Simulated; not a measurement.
# SnSiH4F at 6 levels of theory: results, times and hardware

SnSiH4F has 7 atoms, and is taken here with a charge of +1 and with spin multiplicity 1. A run at the CCSD(T)/def2-TZVPP level (179 basis functions) finished in 72 s, on 2 threads of an Intel Xeon at 2.5 GHz. Every run below took under five minutes.

Neighbour distances: Sn–Si 2.66 Å, Si–F 1.56 Å, Sn–H 1.69 Å, Si–H 1.49 Å. Single points, computed with an electronic-structure code. Settings: def2-TZVPP (179 functions); core potential. Each one ran with 2 threads of an Intel Xeon at 2.5 GHz.
- PBE-D4: 5.5 s; energy −605.56636 hartree
- r²SCAN-D4: 7.0 s; energy −605.82659 hartree
- B3LYP-D4: 5.0 s; energy −605.92338 hartree
- PBE0-D4: 5.0 s; energy −605.60448 hartree, HOMO–LUMO gap 5.50 eV
- ωB97M-V: 13 s; energy −605.71411 hartree
- CCSD(T) (10 frozen orbitals): 72 s; energy −604.57809 hartree, correlation energy −0.71835 hartree

On like hardware and at like settings, r²SCAN-D4 took about 1.3 times as long as PBE-D4, ωB97M-V about 2.4 times and CCSD(T) about 13 times.

The CCSD(T) run was launched with `dft run in.yaml --threads 2 --pin off --events-out ev --progress --plain --max-ram 4352MiB`.

Each time is the wall time of a single run on a shared host, where other jobs can slow it. The program was a development build of December 2026, and later builds may differ in speed. Unless noted, its times include a search for a lower state from other starts. The results hold for the settings shown, and need not be converged.
